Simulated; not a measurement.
What HF and r²SCAN cost for BSi2H2OCl

BSi2H2OCl (SMILES B[Si](Cl)=[Si]=O) has 7 atoms, and is taken here as neutral and with spin multiplicity 1. A run at the r²SCAN-D4/def2-SVP level (92 basis functions) finished in 3.3 s, on 1 thread of an Arm Neoverse V1. Every run below took under ten seconds.

Neighbour distances include: Si–Cl 2.12 Å, Si–Si 2.24 Å, Si–O 1.51 Å, B–Si 1.90 Å. Single points, computed with an electronic-structure code. Each run used 1 thread of an Arm Neoverse V1.

Method     Basis                    Energy (hartree)  Wall time  Notes
r²SCAN-D4  def2-SVP (92 functions)  −1139.88607       3.3 s      no search from other starts
HF         STO-3G (39 functions)    −1125.06979       0.30 s

No ratio is drawn from the two times, since the runs differ in settings.

The r²SCAN-D4/def2-SVP run was launched with:
    dft run input.yaml --threads 1 --pin off --max-ram 2610MiB --events-out events.jsonl --progress --plain --runs-dir runs

Each time is the wall time of a single run on a shared host, where other jobs can slow it. The program was a development build of December 2026, and later builds may differ in speed. Unless noted, its times include a search for a lower state from other starts. The results hold for the settings shown, and need not be converged.
